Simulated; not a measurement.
# What PBE and CCSD(T) cost for Ge2H

Ge2H has 3 atoms, and is taken here as neutral and with spin multiplicity 2. A run at the CCSD(T)/def2-QZVPP level (208 basis functions) took 78 s, on one NVIDIA H100 GPU and 1 thread of an AMD EPYC 7R13 (Zen 3). Every run below took under five minutes.

Neighbour distances: Ge–Ge 2.36 Å, Ge–H 1.79 Å. Single points, computed with an electronic-structure code. Settings: unrestricted.

| Method | Basis | Energy (hartree) | Correlation energy (hartree) | Wall time | Hardware | Notes |
| --- | --- | --- | --- | --- | --- | --- |
| BLYP | cc-pVDZ (59 functions) | −4154.61654 | – | 4.0 s | 1 thread, AMD EPYC 7R13 (Zen 3) |  |
| PBE | cc-pVDZ (59 functions) | −4153.86617 | – | 4.6 s | 1 thread, AMD EPYC 7R13 (Zen 3) |  |
| r²SCAN | cc-pVDZ (59 functions) | −4154.46502 | – | 11 s | 1 thread, AMD EPYC 7R13 (Zen 3) |  |
| HF | cc-pVDZ (59 functions) | −4151.19904 | – | 7.5 s | 1 thread, AMD EPYC 7R13 (Zen 3) |  |
| B3LYP | cc-pVDZ (59 functions) | −4154.58718 | – | 7.0 s | 1 thread, AMD EPYC 7R13 (Zen 3) |  |
| PBE0 | cc-pVDZ (59 functions) | −4153.96689 | – | 4.3 s | 1 thread, AMD EPYC 7R13 (Zen 3) |  |
| ωB97M-V | cc-pVDZ (59 functions) | −4154.26032 | – | 28 s | 1 thread, AMD EPYC 7R13 (Zen 3) |  |
| B2PLYP | cc-pVDZ (59 functions) | −4153.65455 | – | 9.5 s | 1 thread, AMD EPYC 7R13 (Zen 3) | 28 frozen orbitals |
| RPA@PBE | cc-pVDZ (59 functions) | −4151.45317 | −0.28766 | 9.5 s | 1 thread, AMD EPYC 7R13 (Zen 3) | 28 frozen orbitals |
| CCSD(T) | cc-pVDZ (59 functions) | −4151.38271 | −0.18367 | 23 s | 1 thread, AMD EPYC 7R13 (Zen 3) | 28 frozen orbitals |
| CCSD(T) | def2-QZVPP (208 functions) | −4151.57358 | −0.22692 | 78 s | 1 × NVIDIA H100 + 1 thread, AMD EPYC 7R13 (Zen 3) | 28 frozen orbitals |
| CCSDT(Q) | cc-pVDZ (59 functions) | −4151.38459 | −0.18554 | 34 s | 1 thread, AMD EPYC 7R13 (Zen 3) | 28 frozen orbitals |
| CCSDTQ | cc-pVDZ (59 functions) | −4151.38463 | −0.18558 | 39 s | 1 × NVIDIA H100 + 2 threads, AMD EPYC 7R13 (Zen 3) | 28 frozen orbitals |

No ratio to PBE/cc-pVDZ is drawn for the higher levels, because of different hardware or settings or searches for a lower state. CCSDTQ/cc-pVDZ lies 1.92 millihartree below CCSD(T)/cc-pVDZ.

The CCSD(T)/def2-QZVPP run was launched with `dft run in.yaml --threads 1 --pin off --events-out ev --progress --plain --max-ram 16896MiB --backend cuda --devices 0, --max-vram 18GiB`.

Times are wall-clock times, each measured once on a host shared with other jobs, which makes it rough. Other jobs may have used the GPU too. The times of the program are those of a development build of December 2026. Unless noted, its times include a search for a lower state from other starts. The results hold for the settings shown, and need not be converged.
